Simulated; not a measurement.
# How long does MP2 take for Ta5?

Ta5 has 5 atoms, and is taken here with a charge of +1 and with spin multiplicity 5, which need not be its ground state. A run at the MP2/def2-TZVP level (200 basis functions) finished in 12 s, on 4 threads of an AMD EPYC 9R45 (Zen 5), building on an earlier run. Every run below took under a minute.

Neighbour distances: Ta–Ta 2.55 to 4.04 Å. Single points, run with an electronic-structure code. Settings: def2-TZVP (200 functions); unrestricted; no search from other starts; core potential; started from an earlier run. Each run used 4 threads of an AMD EPYC 9R45 (Zen 5).

| Method | Energy (hartree) | Correlation energy (hartree) | Wall time | Notes |
| --- | --- | --- | --- | --- |
| PBE-D4 | −284.90872 | – | 5.5 s |  |
| r²SCAN-D4 | −284.83021 | – | 8.0 s |  |
| PBE0-D4 | −284.61567 | – | 8.5 s |  |
| r²SCANh-D4 | −284.70753 | – | 9.5 s |  |
| PBE-QIDH | −284.11795 | – | 15 s | no frozen orbitals |
| MP2 | −283.13027 | −1.74517 | 12 s | no frozen orbitals |

No ratio to PBE-D4 is drawn for the higher levels, because of a start from an earlier run. ⟨S²⟩ of the unrestricted determinant reaches 9.40, against 6.00 for a pure spin state.

The MP2 run was launched with `dft run in.yaml --threads 4 --pin off --events-out ev --progress --plain --max-ram 4787MiB`.

Times are wall-clock times, each measured once on a host shared with other jobs, which makes it rough. The times of the program are those of a development build of December 2026. The results hold for the settings shown, and need not be converged.
